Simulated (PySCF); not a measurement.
# C5H4F2S: results and run times by method

C5H4F2S (SMILES FC(F)c1ccsc1) has 12 atoms, and is taken here as neutral and with spin multiplicity 1. An NMR calculation at the PBE0/pcSseg-1 level (163 basis functions) needed 22 s in PySCF, on 1 thread of an Arm Neoverse V1. Every run below took under a minute.

Neighbour distances: C–S 1.71 to 1.72 Å, C–F 1.36 Å, C–C 1.36 to 1.49 Å, C–H 1.07 to 1.10 Å. NMR calculations with field gradients, computed with PySCF 2.14.0 (with in-house routines). Settings: density fitting. Each run used 1 thread of an Arm Neoverse V1.
- LC-ωPBE (aug-cc-pVDZ, 224 functions): 53 s; mean C shielding 71.2 ppm, mean H shielding 24.35 ppm, HOMO–LUMO gap 10.72 eV
- PBE0 (pcSseg-1, 163 functions; also fields on a grid): 22 s; mean C shielding 54.5 ppm, mean H shielding 24.39 ppm, HOMO–LUMO gap 6.39 eV

No ratio is drawn from the two times, since the runs differ in settings.

Each time is the wall time of a single run on a host shared with other jobs, which makes it rough. Results belong to these settings; their convergence is not shown here.
